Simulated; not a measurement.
# C2H12Si3 at 2 levels of theory: results, times and hardware

C2H12Si3 (SMILES [SiH3]CC[SiH2][SiH3]) has 17 atoms, and is taken here as neutral and with spin multiplicity 1. A run at the r²SCAN-D4/def2-SVP level (142 basis functions) took 2.1 s, on 2 threads of an Intel Xeon Platinum 8488C (Sapphire Rapids).

Neighbour distances include: Si–Si 2.31 Å, Si–C 1.90 to 1.91 Å, C–C 1.53 Å, Si–H 1.46 to 1.47 Å. Single points, run with an electronic-structure code. Each one ran with 2 threads of an Intel Xeon Platinum 8488C (Sapphire Rapids).

| Method | Basis | Energy (hartree) | Wall time | Notes |
| --- | --- | --- | --- | --- |
| r²SCAN-D4 | def2-SVP (142 functions) | −951.42541 | 2.1 s | no search from other starts |
| HF | STO-3G (49 functions) | −938.64570 | 0.36 s |  |

No ratio is drawn from the two times, since the runs differ in settings.

The r²SCAN-D4/def2-SVP run was launched with `dft run input.yaml --threads 2 --pin off --max-ram 4350MiB --events-out events.jsonl --progress --plain --runs-dir runs`.

Each time is the wall time of a single run on a host shared with other jobs, which makes it rough. The program was a development build of December 2026, and later builds may differ in speed. Unless noted, its times include a search for a lower state from other starts. Results belong to these settings; their convergence is not shown here.
